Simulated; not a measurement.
# The cost of calculations on Al5S6

Al5S6 has 11 atoms, and is taken here with a charge of +1 and with spin multiplicity 3, which need not be its ground state. A run at the PBE0-D4/def2-TZVP level (407 basis functions) needed 78 s, on 4 threads of an AMD EPYC 7B13 (Zen 3). Every run below took under five minutes.

Neighbour distances: Al–S 2.00 to 2.37 Å, Al–Al 2.76 to 2.80 Å. Single points, run with an electronic-structure code. Settings: def2-TZVP (407 functions); unrestricted; no search from other starts. Hardware for each run: 4 threads of an AMD EPYC 7B13 (Zen 3).
- PBE-D4 (started from an earlier run): 49 s; energy −3599.90050 hartree
- r²SCAN-D4 (started from an earlier run): 44 s; energy −3601.28895 hartree
- PBE0-D4: 78 s; energy −3600.18786 hartree

No ratio to PBE-D4 is drawn for r²SCAN-D4 or PBE0-D4, because of different settings or a start from an earlier run.

The PBE0-D4 run was launched with `dft run in.yaml --threads 4 --pin off --events-out ev --progress --plain --max-ram 6963MiB`.

Each time is the wall time of a single run on a shared host, where other jobs can slow it. The program was a development build of December 2026, and later builds may differ in speed. The results hold for the settings shown, and need not be converged.
